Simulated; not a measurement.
# How long does CCSD(T) take for CHFSiZn?

CHFSiZn (SMILES F[Si-]=[CH][Zn]) has 5 atoms, and is taken here with a charge of −1 and with spin multiplicity 2. A run at the CCSD(T)/def2-SVPD level (109 basis functions) needed 38 s, on 2 threads of an Intel Xeon 6975P-C (Granite Rapids). Every run below took under a minute.

Neighbour distances: Zn–C 1.95 Å, Si–F 1.76 Å, Si–C 1.76 Å, C–H 1.10 Å. Single points, computed with an electronic-structure code. Settings: unrestricted. Each run used 2 threads of an Intel Xeon 6975P-C (Granite Rapids).
- PBE0 (def2-TZVPD, 180 functions; also forces): 6.3 s; energy −2207.00945 hartree
- MP2 (def2-TZVPPD, 209 functions; 12 frozen orbitals): 12 s; energy −2206.04513 hartree, correlation energy −1.36104 hartree
- CCSD(T) (def2-SVPD, 109 functions; 12 frozen orbitals): 38 s; energy −2205.01426 hartree, correlation energy −0.83234 hartree

No ratio to PBE0/def2-TZVPD is drawn for MP2/def2-TZVPPD or CCSD(T)/def2-SVPD, since the runs differ in settings.

The CCSD(T)/def2-SVPD run was launched with `dft run input.yaml --threads 2 --pin off --max-ram 4350MiB --events-out events.jsonl --progress --plain --runs-dir runs`.

Times are wall-clock times, each measured once on a shared host, where other jobs can slow it. The program was a development build of December 2026, and later builds may differ in speed. Unless noted, its times include a search for a lower state from other starts. Results belong to these settings; their convergence is not shown here.
